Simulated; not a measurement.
What B3LYP5 and revPBE0 cost for C6H5F3Sn

C6H5F3Sn (SMILES [F][Sn]([F])([F])[c]1ccccc1) has 15 atoms, and is taken here as neutral and with spin multiplicity 3, which need not be its ground state. A run at the revPBE0-D4/ANO-RCC-VTZP level (408 basis functions) needed 1.8 min, on one NVIDIA H100 GPU and 5 threads of an AMD EPYC 7R13 (Zen 3). Every run below took under five minutes.

Neighbour distances: Sn–F 1.89 to 1.92 Å, Sn–C 2.07 Å, C–C 1.36 to 1.44 Å, C–H 0.99 to 1.12 Å. The geometry need not be a minimum. Single point, computed with an electronic-structure code. Settings: def2-TZVP (359 functions); restricted open-shell; core potential. B3LYP5 took 28 s on one NVIDIA H100 GPU and 5 threads of an AMD EPYC 7R13 (Zen 3). Result: energy −745.36643 hartree.

A busy host probably lengthened the run of B3LYP5.

Another geometry was used too. Neighbour distances: Sn–F 1.75 to 1.95 Å, Sn–C 2.10 Å, C–C 1.05 to 1.70 Å, C–H 0.93 to 1.26 Å. The geometry need not be a minimum. Single point with forces, run with an electronic-structure code. Settings: ANO-RCC-VTZP (408 functions); unrestricted. revPBE0-D4 took 1.8 min on one NVIDIA H100 GPU and 5 threads of an AMD EPYC 7R13 (Zen 3). Result: energy −6707.47211 hartree, dipole 5.67 D.

The revPBE0-D4/ANO-RCC-VTZP run was launched with:
    dft run in.yaml --threads 5 --pin off --events-out ev --progress --plain --max-ram 66560MiB --backend cuda --devices 0, --max-vram 37GiB

Each time is the wall time of a single run on a host shared with other jobs, which makes it rough. Other jobs may have used the GPU too. The times of the program are those of a development build of December 2026. Unless noted, its times include a search for a lower state from other starts. Results belong to these settings; their convergence is not shown here.
